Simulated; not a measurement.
# What PBE and r²SCAN cost for AlH7

The system is a periodic cell of composition AlH7. A run at the r²SCAN level (16 atoms, 6×4×4 k mesh) took 8.2 min, on 1 thread of an Arm Neoverse V2. Every run below took under ten minutes.

Cell: 16 atoms, space group P1, edges of 4.684, 7.999 and 8.076 Å, angles of 61.1°, 84.2° and 83.3°, 16.42 Å³ per atom. Single points with forces and stress, computed with an electronic-structure code. Settings: no spin polarisation. Each run used 1 thread of an Arm Neoverse V2.

| Method | Basis | k mesh | Gap (eV) | Pressure (GPa) | Largest force (eV/Å) | Wall time | Notes |
| --- | --- | --- | --- | --- | --- | --- | --- |
| PBE | PAW, 420 eV | 4×2×2 | 2.57 | 0.0 | 0.007 | 3.5 s |  |
| r²SCAN | PAW, 500 eV | 6×4×4 | 3.24 | −0.6 | 0.318 | 8.2 min | also bands on a path, DOS and populations |

No ratio is drawn from the two times, since the runs differ in settings.

The r²SCAN run was launched with `dft run input.yaml --threads 1 --pin off --max-ram 2560MiB --backend cpu --events-out ev --progress --plain --runs-dir out`.

Each time is the wall time of a single run on a shared host, where other jobs can slow it. The times of the program are those of a development build of December 2026. Gaps are read on the k mesh, which can miss the band edges. Results belong to these settings; their convergence is not shown here.
